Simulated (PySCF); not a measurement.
# Timings for C2H5BNO: PBE, B3LYP and more

C2H5BNO (SMILES [BH3-]OCC#N) has 10 atoms, and is taken here with a charge of −1 and with spin multiplicity 1. A run at the B3LYP/6-311+G** level (140 basis functions) finished in 2.5 min in PySCF, on 1 thread of an Intel Xeon at 2.5 GHz (Skylake/Cascade Lake). Every run below took under five minutes.

Neighbour distances include: C–O 1.37 Å, B–O 1.53 Å, C–N 1.15 Å, C–C 1.45 Å. Single points with forces, computed with PySCF 2.14.0. Each run used 1 thread of an Intel Xeon at 2.5 GHz (Skylake/Cascade Lake).
- PBE (6-311+G**, 140 functions): 2.7 min; energy −233.85294 hartree, HOMO–LUMO gap 3.63 eV
- HF (def2-SVP, 95 functions): 22 s; energy −232.47049 hartree, HOMO–LUMO gap 14.20 eV
- B3LYP (6-311+G**, 140 functions): 2.5 min; energy −234.15816 hartree, HOMO–LUMO gap 5.09 eV
- PBE0 (def2-SVP, 95 functions): 88 s; energy −233.61597 hartree, HOMO–LUMO gap 6.47 eV

At the same numerical settings on the same kind of machine, B3LYP/6-311+G** took about as long as PBE/6-311+G**. No ratio to PBE/6-311+G** is drawn for PBE0/def2-SVP, since the runs differ in settings.

The B3LYP/6-311+G** run was launched with `OMP_NUM_THREADS=1 python run.py`.

Each time is the wall time of a single run on a shared host, where other jobs can slow it. Results belong to these settings; their convergence is not shown here.
